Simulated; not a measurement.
Timings for C2H10N3Y: LDA and PBE0

C2H10N3Y has 16 atoms, and is taken here with a charge of +1 and with spin multiplicity 2. A run at the PBE0/def2-SVPD level (214 basis functions) took 29 s, on 2 threads of an Arm Neoverse V2. Every run below took under a minute.

Neighbour distances include: Y–N 2.15 to 2.16 Å, Y–C 3.18 to 3.19 Å, C–N 1.44 Å, N–H 1.02 Å. Single point, computed with an electronic-structure code. Settings: def2-SVPD (214 functions); unrestricted; core potential. PBE0 took 29 s on 2 threads of an Arm Neoverse V2. Result: energy −284.15802 hartree.

Another geometry was used too. Neighbour distances include: Y–N 2.15 Å, Y–C 3.19 Å, C–N 1.44 Å, N–H 1.01 Å. Single point with forces, computed with an electronic-structure code. Settings: x2c-TZVPPall (374 functions); unrestricted. LDA took 15 s on 4 threads of an Arm Neoverse V2. Result: energy −3625.15742 hartree.

The PBE0/def2-SVPD run was launched with:
    dft run input.yaml --threads 2 --pin off --max-ram 6090MiB --events-out events.jsonl --progress --plain --runs-dir runs

Times are wall-clock times, each measured once on a shared host, where other jobs can slow it. The program was a development build of December 2026, and later builds may differ in speed. Unless noted, its times include a search for a lower state from other starts. Results belong to these settings; their convergence is not shown here.
